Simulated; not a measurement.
# CH5MoNO2S at 2 levels of theory: results, times and hardware

CH5MoNO2S has 11 atoms, and is taken here as neutral and with spin multiplicity 3, which need not be its ground state. A run at the r²SCAN-D4/def2-SVP level (130 basis functions) finished in 9.0 s, on 2 threads of an Arm Neoverse V1. Every run below took under a minute.

Neighbour distances include: Mo–S 2.36 Å, Mo–O 1.66 Å, Mo–N 1.91 Å, Mo–C 1.89 Å. No bond of normal length joins CH3MoNOS and H2O, which come within 1.87 Å. Single points, computed with an electronic-structure code. Settings: unrestricted. Hardware for each run: 2 threads of an Arm Neoverse V1.
- r²SCAN-D4 (def2-SVP, 130 functions; no search from other starts; core potential): 9.0 s; energy −712.23695 hartree
- HF (STO-3G, 61 functions): 21 s; energy −4570.84055 hartree

No ratio is drawn from the two times, since the runs differ in settings. ⟨S²⟩ of the unrestricted determinant reaches 3.01, against 2.00 for a pure spin state.

The r²SCAN-D4/def2-SVP run was launched with `dft run input.yaml --threads 2 --pin off --max-ram 6090MiB --events-out events.jsonl --progress --plain --runs-dir runs`.

Times are wall-clock times, each measured once on a host shared with other jobs, which makes it rough. The program was a development build of December 2026, and later builds may differ in speed. Unless noted, its times include a search for a lower state from other starts. The results hold for the settings shown, and need not be converged.
